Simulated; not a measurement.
# AlSi2H3 at 3 levels of theory: results, times and hardware

AlSi2H3 has 6 atoms, and is taken here with a charge of +1 and with spin multiplicity 2. A run at the CCSD(T)/def2-SVP level (69 basis functions) took 3.6 s, on 1 thread of an Arm Neoverse V1.

Neighbour distances: Si–Si 2.29 Å, Al–Si 2.59 Å, Si–H 1.50 to 1.77 Å. Single points, run with an electronic-structure code. Settings: unrestricted. Each run used 1 thread of an Arm Neoverse V1.

| Method | Basis | Energy (hartree) | Correlation energy (hartree) | Wall time | Notes |
| --- | --- | --- | --- | --- | --- |
| PBE0 | def2-TZVPD (156 functions) | −822.53463 | – | 12 s | also forces |
| MP2 | def2-TZVPP (168 functions) | −821.48987 | −0.26078 | 9.9 s | 15 frozen orbitals |
| CCSD(T) | def2-SVP (69 functions) | −821.20977 | −0.27209 | 3.6 s | 15 frozen orbitals |

No ratio to PBE0/def2-TZVPD is drawn for MP2/def2-TZVPP or CCSD(T)/def2-SVP, since the runs differ in settings.

The CCSD(T)/def2-SVP run was launched with `dft run input.yaml --threads 1 --pin off --max-ram 2610MiB --events-out events.jsonl --progress --plain --runs-dir runs`.

Times are wall-clock times, each measured once on a host shared with other jobs, which makes it rough. The program was a development build of December 2026, and later builds may differ in speed. Unless noted, its times include a search for a lower state from other starts. The results hold for the settings shown, and need not be converged.
